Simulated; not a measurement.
# What PBE and PBE0 cost for TiBrF3

TiBrF3 has 5 atoms, and is taken here as neutral and with spin multiplicity 3, which need not be its ground state. A run at the PBE0-D4/def2-TZVP level (186 basis functions) needed 13 s, on 4 threads of an Intel Xeon 6975P-C (Granite Rapids). Every run below took under a minute.

Neighbour distances: Ti–Br 2.33 Å, Ti–F 1.72 Å. Single points, run with an electronic-structure code. Settings: def2-TZVP (186 functions); unrestricted; no search from other starts. Hardware for each run: 4 threads of an Intel Xeon 6975P-C (Granite Rapids).

| Method | Energy (hartree) | Wall time | Notes |
| --- | --- | --- | --- |
| PBE-D4 | −3722.53173 | 4.8 s | started from an earlier run |
| r²SCAN-D4 | −3723.24891 | 12 s | started from an earlier run |
| PBE0-D4 | −3722.62382 | 13 s |  |

No ratio to PBE-D4 is drawn for r²SCAN-D4 or PBE0-D4, because of different settings or a start from an earlier run.

The PBE0-D4 run was launched with `dft run in.yaml --threads 4 --pin off --events-out ev --progress --plain --max-ram 3916MiB`.

Times are wall-clock times, each measured once on a shared host, where other jobs can slow it. The program was a development build of December 2026, and later builds may differ in speed. The results hold for the settings shown, and need not be converged.
